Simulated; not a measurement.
# What HF and r²SCAN cost for BSi2H3F

BSi2H3F (SMILES [BH3-][Si](F)=[Si]) has 7 atoms, and is taken here with a charge of −1 and with spin multiplicity 1. A run at the r²SCAN-D4/def2-SVPD level (115 basis functions) finished in 1.1 s, on 2 threads of an Intel Xeon 6975P-C (Granite Rapids).

Neighbour distances: Si–Si 2.18 Å, Si–F 1.75 Å, B–Si 1.95 Å, B–H 1.22 to 1.25 Å. Single points, computed with an electronic-structure code. Each run used 2 threads of an Intel Xeon 6975P-C (Granite Rapids).
- r²SCAN-D4 (def2-SVPD, 115 functions; no search from other starts): 1.1 s; energy −705.10743 hartree, HOMO–LUMO gap 0.61 eV
- HF (STO-3G, 31 functions): 0.14 s; energy −695.10220 hartree

No cost ratio is given, since the runs differ in settings.

The r²SCAN-D4/def2-SVPD run was launched with `dft run input.yaml --threads 2 --pin off --max-ram 4350MiB --events-out events.jsonl --progress --plain --runs-dir runs`.

Each time is the wall time of a single run on a host shared with other jobs, which makes it rough. The times of the program are those of a development build of December 2026. Unless noted, its times include a search for a lower state from other starts. Results belong to these settings; their convergence is not shown here.
